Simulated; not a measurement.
# Timings for YOs2Si2: PBE, r²SCAN and more

The system is a crystal of composition YOs2Si2. A relaxation of cell and atoms at the r²SCAN level (5 atoms, 8×8×8 k mesh) needed 21 s, on 2 threads of an AMD EPYC 9R45 (Zen 5).

Starting cell: 5 atoms, space group I4/mmm, edges of 5.659 Å, angles of 137.1°, 137.1° and 62.2°, 16.57 Å³ per atom. Relaxations of cell and atoms, run with an electronic-structure code. Settings: no spin polarisation.

| Method | Basis | k mesh | Relaxed volume (Å³/atom) | Gap (eV) | Wall time | Hardware | Notes |
| --- | --- | --- | --- | --- | --- | --- | --- |
| PBE | PAW, 420 eV | 12×12×12 | 16.87 | none | 2.3 min | 1 thread, virtual AMD Turin (Zen 5) | also fields on a grid |
| PBEsol | PAW, 420 eV | 12×12×12 | 16.41 | none | 97 s | 1 thread, Arm Neoverse V2 |  |
| r²SCAN | PAW (an earlier set), 500 eV | 8×8×8 | 16.70 | none | 21 s | 2 threads, AMD EPYC 9R45 (Zen 5) |  |

No ratio to PBE is drawn for r²SCAN, since the runs differ in hardware and settings.

The r²SCAN run was launched with `dft run input.yaml --threads 2 --pin off --max-ram 5632MiB --backend cpu --events-out ev --progress --plain --runs-dir out`.

Each time is the wall time of a single run on a host shared with other jobs, which makes it rough. The program was a development build of December 2026, and later builds may differ in speed. Results belong to these settings; their convergence is not shown here.
